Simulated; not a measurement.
Cu32ZnCl32: results and run times by method

The system is a supercell of composition Cu32ZnCl32 with a charge of +2 per cell. A run at the HSE06 level (65 atoms, 1×1×1 shifted k mesh) needed 32 s, on one NVIDIA GB200 GPU and 8 threads of an Arm Neoverse V2. Every run below took under a minute.

Cell: 65 atoms, edges of 10.579 Å, angles of 90°, 18.22 Å³ per atom. Single point with forces, populations and analysis of states, run with an electronic-structure code. Settings: plane waves to 420 eV with PAW; a 1×1×1 shifted k mesh; no spin polarisation; symmetry off. HSE06 took 32 s on one NVIDIA GB200 GPU and 8 threads of an Arm Neoverse V2. Result: gap 0.95 eV, largest force 0.658 eV/Å.

The forces show that the atoms are well away from equilibrium.

Starting cell: 65 atoms, edges of 10.579 Å, angles of 90°, 18.22 Å³ per atom. Its atoms' positions may differ from those above. Relaxation of the atoms, run with an electronic-structure code. Further output: populations. Settings: plane waves to 420 eV with PAW; a 1×1×1 shifted k mesh; no spin polarisation; symmetry off. PBEsol took 6.5 s on one NVIDIA GB200 GPU and 8 threads of an Arm Neoverse V2. Result: gap 0.16 eV.

The HSE06 run was launched with:
    dft run in.yaml --threads 8 --pin off --max-ram 118750MiB --runs-dir r --events-out ev --progress --plain --backend cuda --devices 0, --max-vram 170GiB

Each time is the wall time of a single run on a host shared with other jobs, which makes it rough. Other jobs may have used the GPU too. The times of the program are those of a development build of December 2026. Gaps lie between the cell's highest filled and lowest empty level on the k mesh. The results hold for the settings shown, and need not be converged.
